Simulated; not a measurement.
# CuGa48N48 at 3 levels of theory: results, times and hardware

The system is a supercell of composition CuGa48N48 with a charge of +1 per cell. A run at the HSE06 level (97 atoms, 1×1×1 shifted k mesh) took 52 s, on one NVIDIA H100 GPU and 4 threads of an AMD EPYC 7R13 (Zen 3), building on an earlier run.

Cell: 97 atoms, edges of 11.150, 11.150 and 10.487 Å, angles of 90°, 90° and 120°, 11.64 Å³ per atom. Single points with forces, run with an electronic-structure code. Settings: no spin polarisation. Each one ran with one NVIDIA H100 GPU and 4 threads of an AMD EPYC 7R13 (Zen 3).
- PBE (plane waves to 420 eV with PAW (an earlier set); 2×2×2 shifted mesh; started from an earlier run; also populations and analysis of states): 18 s; gap 2.35 eV, largest force 0.021 eV/Å
- r²SCAN (plane waves to 500 eV with PAW (an earlier set); 1×1×1 shifted mesh): 12 s; gap 3.22 eV, largest force 0.076 eV/Å
- HSE06 (plane waves to 420 eV with PAW (an earlier set); 1×1×1 shifted mesh; started from an earlier run; also populations and analysis of states): 52 s; gap 4.25 eV, largest force 0.125 eV/Å

No ratio to PBE is drawn for r²SCAN or HSE06, since the runs differ in settings. A busy host probably lengthened the run of r²SCAN.

Each time is the wall time of a single run on a host shared with other jobs, which makes it rough. Other jobs may have used the GPU too. The program was a development build of December 2026, and later builds may differ in speed. Gaps lie between the cell's highest filled and lowest empty level on the k mesh. The results hold for the settings shown, and need not be converged.
